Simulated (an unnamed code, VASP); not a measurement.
# What r²SCAN cost for PtHg2S4

The system is a crystal of composition PtHg2S4. A relaxation of cell and atoms at the r²SCAN+rVV10 level (7 atoms, 6×6×6 k mesh) took 39 s in the unnamed code, on 4 threads of an Arm Neoverse V2.

Starting cell: 7 atoms, space group I4/mmm, edges of 5.961 Å, angles of 103°, 103° and 123.5°, 22.23 Å³ per atom. Relaxation of cell and atoms, computed with the unnamed code. Settings: plane waves to 500 eV with PAW; a 6×6×6 k mesh; no spin polarisation. r²SCAN+rVV10 took 39 s on 4 threads of an Arm Neoverse V2. Result: relaxed volume 22.58 Å³/atom, no gap.

Another cell: 7 atoms, space group I4/mmm, edges of 7.124 Å, angles of 139.9°, 139.9° and 57.9°, 21.20 Å³ per atom. Single point with forces and stress, run with VASP 6.6.1. Settings: plane waves to 500 eV with PAW (Hg, Pt, S); a 6×6×6 k mesh; no spin polarisation; PBEsol. Result: no gap, pressure 0.2 GPa, largest force 0.072 eV/Å.

The r²SCAN+rVV10 run was launched with `dft run input.yaml --threads 4 --pin off --max-ram 4608MiB --backend cpu --events-out ev --progress --plain --runs-dir out`.

Each time is the wall time of a single run on a shared host, where other jobs can slow it. The unnamed code was a development build of December 2026, and later builds may differ in speed. The results hold for the settings shown, and need not be converged.
